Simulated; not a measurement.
# LiNbF6: results and run times by method

The system is a periodic cell of composition LiNbF6. A relaxation of cell and atoms at the r²SCAN+rVV10 level (8 atoms, 6×6×6 k mesh) needed 26 s, on 4 threads of an Arm Neoverse V1. Every run below took under a minute.

Starting cell: 8 atoms, edges of 5.555 Å, angles of 60.1°, 15.18 Å³ per atom. Relaxation of cell and atoms, run with an electronic-structure code. Settings: plane waves to 500 eV with PAW; a 6×6×6 k mesh; no spin polarisation. r²SCAN+rVV10 took 26 s on 4 threads of an Arm Neoverse V1. Result: relaxed volume 14.67 Å³/atom, gap 5.95 eV.

Starting cell: 8 atoms, space group P1, edges of 5.468, 5.440 and 5.599 Å, angles of 119.7°, 119.9° and 90.3°, 14.77 Å³ per atom. Relaxation of cell and atoms, computed with an electronic-structure code. Settings: plane waves to 420 eV with PAW; a 4×4×4 k mesh; no spin polarisation. PBEsol took 46 s on 4 threads of an Arm Neoverse V2. Result: relaxed volume 15.18 Å³/atom, gap 5.46 eV.

The r²SCAN+rVV10 run was launched with `dft run input.yaml --threads 4 --pin off --max-ram 4608MiB --backend cpu --events-out ev --progress --plain --runs-dir out`.

Each time is the wall time of a single run on a shared host, where other jobs can slow it. The program was a development build of December 2026, and later builds may differ in speed. Gaps are read on the k mesh, which can miss the band edges. The results hold for the settings shown, and need not be converged.
